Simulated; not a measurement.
# Timings for C2H4SSi: PBE, CCSD(T) and more

C2H4SSi has 8 atoms, and is taken here as neutral and with spin multiplicity 1. A run at the CCSD(T)/def2-TZVPP level (202 basis functions) needed 44 s, on 2 threads of an Arm Neoverse V2.

Neighbour distances include: Si–S 2.22 Å, C–S 1.65 Å, C–C 1.25 Å, S–H 1.37 Å. Single points, computed with an electronic-structure code. Settings: def2-TZVPP (202 functions). Hardware for each run: 2 threads of an Arm Neoverse V2.

| Method | Energy (hartree) | Correlation energy (hartree) | HOMO–LUMO gap (eV) | Wall time | Notes |
| --- | --- | --- | --- | --- | --- |
| PBE-D4 | −765.75022 | – | – | 1.9 s |  |
| r²SCAN-D4 | −766.06678 | – | – | 3.9 s |  |
| B3LYP-D4 | −766.22293 | – | – | 2.2 s |  |
| PBE0-D4 | −765.81073 | – | 5.26 | 2.6 s |  |
| ωB97M-V | −766.08716 | – | – | 7.5 s |  |
| CCSD(T) | −765.07244 | −0.67665 | – | 44 s | 12 frozen orbitals |

On like hardware and at like settings, r²SCAN-D4 took about 2.1 times as long as PBE-D4, ωB97M-V about 4.1 times and CCSD(T) about 24 times.

The CCSD(T) run was launched with `dft run in.yaml --threads 2 --pin off --events-out ev --progress --plain --max-ram 4352MiB`.

Each time is the wall time of a single run on a host shared with other jobs, which makes it rough. The program was a development build of December 2026, and later builds may differ in speed. Unless noted, its times include a search for a lower state from other starts. Results belong to these settings; their convergence is not shown here.
